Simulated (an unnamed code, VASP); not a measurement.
# CsScI4 at 2 levels of theory: results, times and hardware

The system is a crystal of composition CsScI4. A relaxation of cell and atoms at the r²SCAN+rVV10 level (6 atoms, 4×6×4 k mesh) took 4.8 min in the unnamed code, on 2 threads of an Arm Neoverse V2.

Starting cell: 6 atoms, space group P2/m, edges of 6.854, 4.302 and 8.948 Å, angles of 90°, 87° and 90°, 43.91 Å³ per atom. Relaxation of cell and atoms, run with the unnamed code. Settings: plane waves to 500 eV with PAW; a 4×6×4 k mesh; no spin polarisation. r²SCAN+rVV10 took 4.8 min on 2 threads of an Arm Neoverse V2. Result: relaxed volume 43.96 Å³/atom, gap 1.86 eV.

Starting cell: 6 atoms, edges of 7.821, 4.625 and 7.822 Å, angles of 90°, 103.9° and 90°, 45.77 Å³ per atom. Relaxation of cell and atoms, run with VASP 6.6.1. Settings: plane waves to 500 eV with PAW (Cs_sv, I, Sc_sv); a 4×4×4 k mesh; no spin polarisation; PBEsol with 1 MPI rank on an AMD EPYC (Zen 5). Result: relaxed volume 48.56 Å³/atom, gap 1.60 eV.

The r²SCAN+rVV10 run was launched with `dft run input.yaml --threads 2 --pin off --max-ram 2211MiB --backend cpu --events-out ev --progress --plain --runs-dir out`.

Each time is the wall time of a single run on a shared host, where other jobs can slow it. The times of the unnamed code are those of a development build of December 2026. Gaps are read on the k mesh, which can miss the band edges. The results hold for the settings shown, and need not be converged.
